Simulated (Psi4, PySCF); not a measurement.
# What DSD-PBEB95 cost for C3H2O

C3H2O has 6 atoms, and is taken here with a charge of +2 and with spin multiplicity 1. A run at the DSD-PBEB95/6-311++G(3df,3pd) level (192 basis functions) took 49 s in Psi4, on 1 thread of an AMD EPYC 7B13 (Zen 3).

Neighbour distances: C–O 1.15 Å, C–C 1.31 to 1.48 Å, C–H 1.08 Å. Single point, run with PySCF 2.14.0. Settings: cc-pVDZ (66 functions); sfX2C; density fitting with cc-pvdz-jkfit; MP2 (4 frozen orbitals). Result: energy −189.20153 hartree, correlation energy −0.54382 hartree.

The geometry is the same as above. Single point, computed with Psi4 1.11. Settings: 6-311++G(3df,3pd) (192 functions); unrestricted; density fitting; density fitting for correlation. DSD-PBEB95 (4 frozen orbitals) took 49 s on 1 thread of an AMD EPYC 7B13 (Zen 3). Result: energy −189.42059 hartree.

The DSD-PBEB95/6-311++G(3df,3pd) run was launched with `psi4 input.inp input.out -n 1`.

Each time is the wall time of a single run on a host shared with other jobs, which makes it rough. The results hold for the settings shown, and need not be converged.
